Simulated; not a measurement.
# Si3H6Cl2 at 3 levels of theory: results, times and hardware

Si3H6Cl2 (SMILES [SiH3][SiH2][SiH](Cl)Cl) has 11 atoms, and is taken here as neutral and with spin multiplicity 1. A run at the CCSD(T)/def2-SVP level (120 basis functions) needed 7.8 s, on 2 threads of an Arm Neoverse V2. Every run below took under ten seconds.

Neighbour distances: Si–Cl 2.08 Å, Si–Si 2.35 to 2.36 Å, Si–H 1.49 Å. Single points, run with an electronic-structure code. Each one ran with 2 threads of an Arm Neoverse V2.

| Method | Basis | Energy (hartree) | Correlation energy (hartree) | Wall time | Notes |
| --- | --- | --- | --- | --- | --- |
| MP2 | def2-TZVPP (294 functions) | −1790.19889 | −0.74740 | 8.1 s | 25 frozen orbitals |
| CCSD(T) | def2-SVP (120 functions) | −1789.47747 | −0.65377 | 7.8 s | 25 frozen orbitals |

No ratio is drawn from the two times, since the runs differ in settings.

Another geometry was used too. Neighbour distances: Si–Cl 2.03 to 2.04 Å, Si–Si 2.32 to 2.33 Å, Si–H 1.46 to 1.47 Å. Single point, computed with an electronic-structure code. Settings: def2-SVP (120 functions); no search from other starts. r²SCAN-D4 took 2.3 s on 2 threads of an Arm Neoverse V2. Result: energy −1791.87628 hartree, HOMO–LUMO gap 5.92 eV.

The CCSD(T)/def2-SVP run was launched with `dft run input.yaml --threads 2 --pin off --max-ram 5220MiB --events-out events.jsonl --progress --plain --runs-dir runs`.

Times are wall-clock times, each measured once on a host shared with other jobs, which makes it rough. The times of the program are those of a development build of December 2026. Unless noted, its times include a search for a lower state from other starts. The results hold for the settings shown, and need not be converged.
